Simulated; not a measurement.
# What PBE and G₀W₀@PBE cost for LiGaO2

The system is a crystal of composition LiGaO2. A run at the G₀W₀@PBE level (4 atoms, 6×6×4 k mesh) took 57 s, on 2 threads of an Arm Neoverse V1. Every run below took under five minutes.

Cell: 4 atoms, space group P4/mmm, edges of 2.948, 2.948 and 3.806 Å, angles of 90°, 8.27 Å³ per atom. Single points, computed with an electronic-structure code. Settings: no spin polarisation.

| Method | Basis | k mesh | Gap (eV) | Pressure (GPa) | Wall time | Hardware | Notes |
| --- | --- | --- | --- | --- | --- | --- | --- |
| PBE | PAW, 420 eV | 8×8×6 | 1.21 | 8.1 | 2.0 s | 2 threads, Arm Neoverse V1 | also forces, stress, bands on a path and fields on a grid |
| r²SCAN | PAW, 500 eV | 6×6×4 | 1.90 | 0.0 | 1.2 s | 4 threads, Intel Xeon Platinum 8488C (Sapphire Rapids) | also forces and stress |
| HF | PAW, 420 eV | 6×6×4 | 12.19 | −3.9 | 49 s | 2 threads, Arm Neoverse V1 | also forces, stress and bands on a path |
| HSE06 | PAW, 420 eV | 6×6×4 | 2.98 | −0.4 | 44 s | 2 threads, Arm Neoverse V1 | also forces, stress, bands on a path and fields on a grid |
| PBE0 | PAW, 420 eV | 6×6×4 | 3.70 | −0.5 | 43 s | 2 threads, Arm Neoverse V1 | also forces, stress and bands on a path |
| G₀W₀@PBE | PAW, 420 eV | 6×6×4 | 2.86 | – | 57 s | 2 threads, Arm Neoverse V1 | 98 empty bands; screening to 120 eV; contour deformation |

On like hardware and at like settings, PBE0 took about 0.89 times as long as HF. A ratio under one can come from fewer iterations or a quieter host. No ratio to HF is drawn for HSE06 or G₀W₀@PBE, since the runs differ in settings. The 2.86 eV of G₀W₀@PBE is a quasiparticle gap; its starting point has 1.21 eV.

The starting cell is the same as above. Relaxation of cell and atoms, computed with an electronic-structure code. Settings: plane waves to 420 eV with PAW; a 6×6×4 k mesh; no spin polarisation. HSE06 took 62 s on 2 threads of an Arm Neoverse V1. Result: relaxed volume 8.26 Å³/atom, gap 3.02 eV.

Starting cell: 4 atoms, space group P4/mmm, edges of 3.000, 3.000 and 3.846 Å, angles of 90°, 8.65 Å³ per atom. Relaxations of cell and atoms, run with an electronic-structure code. Settings: an 8×8×6 k mesh; no spin polarisation. Each run used 2 threads of an Arm Neoverse V1.

| Method | Basis | Relaxed volume (Å³/atom) | Gap (eV) | Wall time | Notes |
| --- | --- | --- | --- | --- | --- |
| PBEsol | PAW, 420 eV | 8.33 | 1.07 | 8.3 s |  |
| r²SCAN | PAW, 500 eV | 8.27 | 1.90 | 14 s | also fields on a grid |

No cost ratio is given, since the runs differ in settings.

The G₀W₀@PBE run was launched with `dft run input.yaml --threads 2 --pin off --max-ram 2211MiB --backend cpu --events-out ev --progress --plain --runs-dir out`.

Each time is the wall time of a single run on a host shared with other jobs, which makes it rough. The program was a development build of December 2026, and later builds may differ in speed. Gaps are read on the k mesh, which can miss the band edges. Results belong to these settings; their convergence is not shown here.
